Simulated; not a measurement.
# How long does B3LYP take for CH5Al2?

CH5Al2 has 8 atoms, and is taken here as neutral and with spin multiplicity 2. A run at the B3LYP-D4/def2-TZVPP level (185 basis functions) needed 5.5 s, on 2 threads of an Arm Neoverse V2.

Neighbour distances: Al–Al 2.37 Å, Al–C 1.98 to 1.99 Å, Al–H 1.58 to 1.82 Å, C–H 1.09 Å. Single points, computed with an electronic-structure code. Settings: def2-TZVPP (185 functions); unrestricted. Each run used 2 threads of an Arm Neoverse V2.

| Method | Energy (hartree) | Wall time |
| --- | --- | --- |
| PBE-D4 | −525.61905 | 3.4 s |
| r²SCAN-D4 | −525.87328 | 9.0 s |
| B3LYP-D4 | −526.00699 | 5.5 s |
| PBE0-D4 | −525.67316 | 4.8 s |
| ωB97M-V | −525.87730 | 17 s |

No ratio to PBE-D4 is drawn for the higher levels, because of searches for a lower state.

The B3LYP-D4 run was launched with `dft run in.yaml --threads 2 --pin off --events-out ev --progress --plain --max-ram 4352MiB`.

Times are wall-clock times, each measured once on a host shared with other jobs, which makes it rough. The program was a development build of December 2026, and later builds may differ in speed. Unless noted, its times include a search for a lower state from other starts. Results belong to these settings; their convergence is not shown here.
